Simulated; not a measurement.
# C4CrO4: results and run times by method

C4CrO4 has 9 atoms, and is taken here with a charge of +1 and with spin multiplicity 4, which need not be its ground state. A geometry optimisation at the PBE0/def2-TZVP level (293 basis functions) finished in 48 s, on 16 threads of an AMD EPYC 7R43 (Zen 3).

Neighbour distances at the start: Cr–C 2.05 to 2.14 Å, C–O 1.12 to 1.16 Å. Geometry optimisations, computed with an electronic-structure code. Settings: unrestricted.

| Method | Basis | Energy (hartree) | Wall time | Hardware |
| --- | --- | --- | --- | --- |
| PBE | def2-SVP (143 functions) | −1496.38719 | 19 s | 16 threads, Intel Xeon at 2.5 GHz (Skylake/Cascade Lake) |
| PBE0 | def2-TZVP (293 functions) | −1497.03514 | 48 s | 16 threads, AMD EPYC 7R43 (Zen 3) |

No ratio is drawn from the two times, since the runs differ in hardware and settings.

The PBE0/def2-TZVP run was launched with `dft run input.yaml --threads 16 --pin off --max-ram 49152MiB --backend cpu --events-out ev --progress --plain --runs-dir out`.

Each time is the wall time of a single run on a shared host, where other jobs can slow it. The program was a development build of December 2026, and later builds may differ in speed. Unless noted, its times include a search for a lower state from other starts. Results belong to these settings; their convergence is not shown here.
